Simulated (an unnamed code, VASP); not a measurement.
# The cost of calculations on NaAg2H3

The system is a crystal of composition NaAg2H3. A relaxation of cell and atoms at the r²SCAN+rVV10 level (6 atoms, 12×12×4 k mesh) took 67 s in the unnamed code, on 2 threads of an AMD EPYC 7R13 (Zen 3).

Starting cell: 6 atoms, space group P3m1, edges of 3.231, 3.231 and 8.046 Å, angles of 90°, 90° and 120°, 12.12 Å³ per atom. Relaxation of cell and atoms, computed with the unnamed code. Further output: fields on a grid. Settings: plane waves to 500 eV with PAW; a 12×12×4 k mesh; no spin polarisation. r²SCAN+rVV10 took 67 s on 2 threads of an AMD EPYC 7R13 (Zen 3). Result: relaxed volume 12.31 Å³/atom, gap 1.42 eV.

The cell is the same as at the start above. Single point with forces and stress, computed with VASP 6.6.1. Settings: plane waves to 520 eV with PAW (Ag, H, Na_pv); a 9×9×4 k mesh; no spin polarisation; PBEsol with 1 MPI rank on an AMD EPYC (Zen 5). Result: gap 1.19 eV, pressure −0.1 GPa, largest force 0.006 eV/Å.

The r²SCAN+rVV10 run was launched with `dft run input.yaml --threads 2 --pin off --max-ram 29491MiB --backend cpu --events-out ev --progress --plain --runs-dir out`.

Each time is the wall time of a single run on a shared host, where other jobs can slow it. The unnamed code was a development build of December 2026, and later builds may differ in speed. Gaps are read on the k mesh, which can miss the band edges. Results belong to these settings; their convergence is not shown here.
